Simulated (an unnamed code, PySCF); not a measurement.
# C5H8Se: results and run times by method

C5H8Se (SMILES CC1=CCC1[SeH]) has 14 atoms, and is taken here as neutral and with spin multiplicity 1.

Neighbour distances: C–Se 1.98 Å, C–C 1.33 to 1.55 Å, Se–H 1.45 Å, C–H 1.07 to 1.09 Å. Single points, computed with the unnamed code. Each run used 4 threads of an Arm Neoverse V2.
- r²SCAN-D4 (def2-SVP, 142 functions; no search from other starts): 2.1 s; energy −2596.28486 hartree
- HF (STO-3G, 51 functions): 0.22 s; energy −2565.18171 hartree

No ratio is drawn from the two times, since the runs differ in settings.

Neighbour distances: C–Se 1.98 Å, C–C 1.33 to 1.55 Å, Se–H 1.45 Å, C–H 1.07 to 1.09 Å. NMR calculation with field gradients, run with PySCF 2.14.0 (with in-house routines). Settings: pcSseg-1 (166 functions); density fitting; PBE0. Result: mean C shielding 105.8 ppm, mean H shielding 28.94 ppm, HOMO–LUMO gap 6.45 eV.

The r²SCAN-D4/def2-SVP run was launched with `dft run input.yaml --threads 4 --pin off --max-ram 7830MiB --events-out events.jsonl --progress --plain --runs-dir runs`.

Each time is the wall time of a single run on a shared host, where other jobs can slow it. The unnamed code was a development build of December 2026, and later builds may differ in speed. Unless noted, its times include a search for a lower state from other starts. Results belong to these settings; their convergence is not shown here.
